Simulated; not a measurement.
# C6H12O2: results and run times by method

C6H12O2 (SMILES CCCC(=O)OCC) has 20 atoms, and is taken here as neutral and with spin multiplicity 1. A run at the CCSD(T)/def2-TZVPP level (416 basis functions) finished in 23 s, on one NVIDIA H100 GPU and 2 threads of an AMD EPYC 7R13 (Zen 3). Every run below took under a minute.

Neighbour distances: C–O 1.20 to 1.43 Å, C–C 1.51 to 1.52 Å, C–H 1.09 to 1.10 Å. Single points, computed with an electronic-structure code. Each run used one NVIDIA H100 GPU and 2 threads of an AMD EPYC 7R13 (Zen 3).

| Method | Basis | Energy (hartree) | Correlation energy (hartree) | HOMO–LUMO gap (eV) | Dipole (D) | Wall time | Notes |
| --- | --- | --- | --- | --- | --- | --- | --- |
| BLYP-D4 | def2-TZVPP (416 functions) | −386.36265 | – | 5.51 | – | 4.4 s |  |
| revPBE-D4 | def2-TZVPP (416 functions) | −386.41278 | – | 5.52 | – | 4.1 s |  |
| B97M-V | def2-TZVPP (416 functions) | −386.45044 | – | 6.34 | – | 7.0 s |  |
| r²SCAN-D4 | def2-TZVPP (416 functions) | −386.27177 | – | 6.11 | 1.61 | 3.9 s | also forces |
| HSE06-D4 | def2-TZVPP (416 functions) | −386.02693 | – | 7.48 | – | 5.5 s |  |
| PBE0-D4 | def2-TZVPP (416 functions) | −386.04923 | – | 8.28 | – | 5.5 s |  |
| ωB97X-V | def2-TZVPP (416 functions) | −386.37381 | – | 13.09 | – | 4.4 s |  |
| PBE-QIDH | def2-TZVPP (416 functions) | −385.98372 | – | – | – | 7.0 s | 8 frozen orbitals |
| MP2 | def2-QZVPP (816 functions) | −385.70790 | −1.59251 | – | – | 7.5 s | 8 frozen orbitals |
| RPA@PBE | def2-TZVPP (416 functions) | −386.42703 | −2.41692 | – | – | 7.0 s | 8 frozen orbitals |
| CCSD(T) | def2-TZVPP (416 functions) | −385.70995 | −1.61220 | – | – | 23 s | 8 frozen orbitals |

No ratio to BLYP-D4/def2-TZVPP is drawn for the higher levels, because of different settings or a GPU on a shared host.

The CCSD(T)/def2-TZVPP run was launched with `dft run in.yaml --threads 2 --pin off --events-out ev --progress --plain --max-ram 32768MiB --backend cuda --devices 0, --max-vram 18GiB`.

Each time is the wall time of a single run on a shared host, where other jobs can slow it. Other jobs may have used the GPU too. The program was a development build of December 2026, and later builds may differ in speed. Unless noted, its times include a search for a lower state from other starts. The results hold for the settings shown, and need not be converged.
